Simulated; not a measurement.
C2H5BO2 at 11 levels of theory: results, times and hardware

C2H5BO2 (SMILES COBC=O) has 10 atoms, and is taken here as neutral and with spin multiplicity 1. A run at the CCSD(T)/def2-TZVPP level (225 basis functions) finished in 2.8 min, on 2 threads of an Arm Neoverse V1. Every run below took under five minutes.

Neighbour distances include: C–O 1.21 to 1.42 Å, B–O 1.34 Å, B–C 1.60 Å, C–H 1.09 to 1.12 Å. Single points, computed with an electronic-structure code. Each run used 2 threads of an Arm Neoverse V1.

Method     Basis                       Energy (hartree)  Correlation energy (hartree)  HOMO–LUMO gap (eV)  Dipole (D)  Wall time  Notes
LDA        def2-TZVPP (225 functions)  −252.52671        –                             2.01                –           1.6 s
BLYP-D4    def2-TZVPP (225 functions)  −254.57297        –                             2.24                –           2.9 s
B97M-V     def2-TZVPP (225 functions)  −254.59159        –                             2.88                –           13 s
r²SCAN-D4  def2-TZVPP (225 functions)  −254.48576        –                             2.64                3.97        6.5 s      also forces
BHLYP-D4   def2-TZVPP (225 functions)  −254.49988        –                             7.55                –           3.6 s
HSE06-D4   def2-TZVPP (225 functions)  −254.32237        –                             4.03                –           3.8 s
PBE0-D4    def2-TZVPP (225 functions)  −254.33580        –                             4.83                –           3.5 s
B2PLYP     def2-TZVPP (225 functions)  −254.43598        –                             –                   –           7.0 s      5 frozen orbitals
MP2        def2-QZVPP (435 functions)  −254.13998        −0.95234                      –                   –           30 s       5 frozen orbitals
RPA@PBE    def2-TZVPP (225 functions)  −254.54812        −1.42894                      –                   –           7.5 s      5 frozen orbitals
CCSD(T)    def2-TZVPP (225 functions)  −254.13039        −0.95475                      –                   –           2.8 min    5 frozen orbitals

On like hardware and at like settings, B2PLYP/def2-TZVPP took about 4.2 times as long as LDA/def2-TZVPP, RPA@PBE/def2-TZVPP about 4.6 times and CCSD(T)/def2-TZVPP about 100 times. No ratio to LDA/def2-TZVPP is drawn for r²SCAN-D4/def2-TZVPP or MP2/def2-QZVPP, since the runs differ in settings.

The CCSD(T)/def2-TZVPP run was launched with:
    dft run in.yaml --threads 2 --pin off --events-out ev --progress --plain --max-ram 4352MiB

Each time is the wall time of a single run on a host shared with other jobs, which makes it rough. The times of the program are those of a development build of December 2026. Unless noted, its times include a search for a lower state from other starts. The results hold for the settings shown, and need not be converged.
